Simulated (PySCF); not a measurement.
# How long does PBE0 take for C6H7FO?

C6H7FO (SMILES CCC1(F)C=CC1=O) has 15 atoms, and is taken here as neutral and with spin multiplicity 1. An NMR calculation at the PBE0/pcSseg-1 level (171 basis functions) finished in 21 s in PySCF, on 1 thread of an Arm Neoverse V1.

Neighbour distances: C–F 1.39 Å, C–O 1.19 Å, C–C 1.34 to 1.56 Å, C–H 1.07 to 1.09 Å. NMR calculations, computed with PySCF 2.14.0 (with in-house routines). Settings: density fitting. Each one ran with 1 thread of an Arm Neoverse V1.

| Method | Basis | Mean C shielding (ppm) | Mean H shielding (ppm) | HOMO–LUMO gap (eV) | Wall time | Notes |
| --- | --- | --- | --- | --- | --- | --- |
| HCTH407 | 6-31G (86 functions) | 90.9 | 29.83 | 3.13 | 17 s |  |
| PBE0 | pcSseg-1 (171 functions) | 72.2 | 28.58 | 5.62 | 21 s | also field gradients |

No ratio is drawn from the two times, since the runs differ in settings.

Each time is the wall time of a single run on a shared host, where other jobs can slow it. Results belong to these settings; their convergence is not shown here.
